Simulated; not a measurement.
# How long does r²SCAN take for Al2N2H4?

Al2N2H4 has 8 atoms, and is taken here as neutral and with spin multiplicity 1. A run at the r²SCAN-D4/def2-SVP level (84 basis functions) took 3.6 s, on 2 threads of an AMD EPYC (Zen 3). Every run below took under ten seconds.

Neighbour distances: Al–Al 2.53 Å, Al–N 1.78 to 2.05 Å, Al–H 1.54 Å, N–H 1.02 Å. Single points, run with an electronic-structure code. Each run used 2 threads of an AMD EPYC (Zen 3).

| Method | Basis | Energy (hartree) | HOMO–LUMO gap (eV) | Wall time | Notes |
| --- | --- | --- | --- | --- | --- |
| r²SCAN-D4 | def2-SVP (84 functions) | −596.44825 | 4.19 | 3.6 s | no search from other starts |
| HF | STO-3G (32 functions) | −587.82715 | – | 0.60 s |  |

No cost ratio is given, since the runs differ in settings.

The r²SCAN-D4/def2-SVP run was launched with `dft run input.yaml --threads 2 --pin off --max-ram 4350MiB --events-out events.jsonl --progress --plain --runs-dir runs`.

Each time is the wall time of a single run on a host shared with other jobs, which makes it rough. The program was a development build of December 2026, and later builds may differ in speed. Unless noted, its times include a search for a lower state from other starts. Results belong to these settings; their convergence is not shown here.
